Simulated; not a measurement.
C5H6NO2 at 11 levels of theory: results, times and hardware

C5H6NO2 (SMILES C=CC#N.CC(=O)[O-]) has 14 atoms, and is taken here with a charge of −1 and with spin multiplicity 1. A run at the CCSD(T)/def2-TZVPPD level (404 basis functions) finished in 29 s, on one NVIDIA H100 GPU and 2 threads of an AMD EPYC 7R13 (Zen 3). Every run below took under a minute.

Neighbour distances: C–O 1.24 to 1.26 Å, C–N 1.15 Å, C–C 1.33 to 1.54 Å, C–H 1.08 to 1.11 Å. No bond of normal length joins C2H3O2 and C3H3N, which come within 1.82 Å. Single points, run with an electronic-structure code.

Method     Basis                        Energy (hartree)  Correlation energy (hartree)  HOMO–LUMO gap (eV)  Wall time  Hardware                                            Notes
PBE-D4     def2-TZVPPD (404 functions)  −399.08515        –                             –                   3.4 s      1 × NVIDIA H100 + 2 threads, AMD EPYC 7R13 (Zen 3)
revPBE-D4  def2-TZVPPD (404 functions)  −399.46610        –                             –                   3.6 s      1 × NVIDIA H100 + 2 threads, AMD EPYC 7R13 (Zen 3)
B97M-V     def2-TZVPPD (404 functions)  −399.49345        –                             –                   4.9 s      1 × NVIDIA H100 + 2 threads, AMD EPYC 7R13 (Zen 3)
r²SCAN-D4  def2-TZVPPD (404 functions)  −399.32472        –                             –                   3.4 s      1 × NVIDIA H100 + 2 threads, AMD EPYC 7R13 (Zen 3)
HF         STO-3G (46 functions)        −391.69523        –                             –                   0.51 s     2 threads, AMD EPYC 7R13 (Zen 3)
B3LYP-D4   def2-TZVPPD (404 functions)  −399.57067        –                             –                   3.9 s      1 × NVIDIA H100 + 2 threads, AMD EPYC 7R13 (Zen 3)
PBE0-D4    def2-TZVPPD (404 functions)  −399.08621        –                             3.80                3.3 s      1 × NVIDIA H100 + 2 threads, AMD EPYC 7R13 (Zen 3)
ωB97M-V    def2-TZVPPD (404 functions)  −399.40339        –                             –                   7.5 s      1 × NVIDIA H100 + 2 threads, AMD EPYC 7R13 (Zen 3)
B2PLYP     def2-TZVPPD (404 functions)  −399.24111        –                             –                   7.0 s      1 × NVIDIA H100 + 2 threads, AMD EPYC 7R13 (Zen 3)  8 frozen orbitals
MP2        def2-QZVPPD (708 functions)  −398.77893        −1.57521                      –                   18 s       1 × NVIDIA H100 + 2 threads, AMD EPYC 7R13 (Zen 3)  8 frozen orbitals
CCSD(T)    def2-TZVPPD (404 functions)  −398.76166        −1.57403                      –                   29 s       1 × NVIDIA H100 + 2 threads, AMD EPYC 7R13 (Zen 3)  8 frozen orbitals

No ratio to PBE-D4/def2-TZVPPD is drawn for the higher levels, because of different settings or a GPU on a shared host.

The CCSD(T)/def2-TZVPPD run was launched with:
    dft run in.yaml --threads 2 --pin off --events-out ev --progress --plain --max-ram 22528MiB --backend cuda --devices 0, --max-vram 18GiB

Times are wall-clock times, each measured once on a host shared with other jobs, which makes it rough. Other jobs may have used the GPU too. The times of the program are those of a development build of December 2026. Unless noted, its times include a search for a lower state from other starts. Results belong to these settings; their convergence is not shown here.
